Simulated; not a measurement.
# What LDA and CCSD(T) cost for C5H8O2S

C5H8O2S (SMILES CC1C=CCS1(=O)=O) has 16 atoms, and is taken here as neutral and with spin multiplicity 1. A run at the CCSD(T)/def2-TZVPP level (371 basis functions) finished in 35 s, on one NVIDIA H100 GPU and 2 threads of an AMD EPYC 7R13 (Zen 3).

Neighbour distances: S–O 1.44 Å, C–S 1.80 to 1.82 Å, C–C 1.33 to 1.52 Å, C–H 1.08 to 1.10 Å. Single points, computed with an electronic-structure code. Hardware for each run: one NVIDIA H100 GPU and 2 threads of an AMD EPYC 7R13 (Zen 3).

| Method | Basis | Energy (hartree) | Correlation energy (hartree) | HOMO–LUMO gap (eV) | Dipole (D) | Wall time | Notes |
| --- | --- | --- | --- | --- | --- | --- | --- |
| LDA | def2-TZVPP (371 functions) | −739.87654 | – | 5.27 | – | 2.4 s |  |
| revPBE-D4 | def2-TZVPP (371 functions) | −743.98517 | – | 5.36 | – | 2.7 s |  |
| B97M-V | def2-TZVPP (371 functions) | −743.97387 | – | 5.89 | – | 5.5 s |  |
| r²SCAN-D4 | def2-TZVPP (371 functions) | −743.90396 | – | 5.79 | 4.33 | 4.5 s | also forces |
| BHLYP-D4 | def2-TZVPP (371 functions) | −743.91829 | – | 9.67 | – | 2.4 s |  |
| HSE06-D4 | def2-TZVPP (371 functions) | −743.56604 | – | 6.76 | – | 2.9 s |  |
| PBE0-D4 | def2-TZVPP (371 functions) | −743.59236 | – | 7.55 | – | 3.3 s |  |
| PBE-QIDH | def2-TZVPP (371 functions) | −743.44404 | – | – | – | 6.5 s | 12 frozen orbitals |
| MP2 | def2-QZVPP (709 functions) | −742.97892 | −1.59417 | – | – | 12 s | 12 frozen orbitals |
| RPA@PBE | def2-TZVPP (371 functions) | −743.60858 | −2.35235 | – | – | 4.6 s | 12 frozen orbitals |
| CCSD(T) | def2-TZVPP (371 functions) | −742.94773 | −1.59214 | – | – | 35 s | 12 frozen orbitals |

No ratio to LDA/def2-TZVPP is drawn for the higher levels, because of different settings or a GPU on a shared host.

The CCSD(T)/def2-TZVPP run was launched with `dft run in.yaml --threads 2 --pin off --events-out ev --progress --plain --max-ram 20480MiB --backend cuda --devices 0, --max-vram 18GiB`.

Times are wall-clock times, each measured once on a host shared with other jobs, which makes it rough. Other jobs may have used the GPU too. The program was a development build of December 2026, and later builds may differ in speed. Unless noted, its times include a search for a lower state from other starts. Results belong to these settings; their convergence is not shown here.
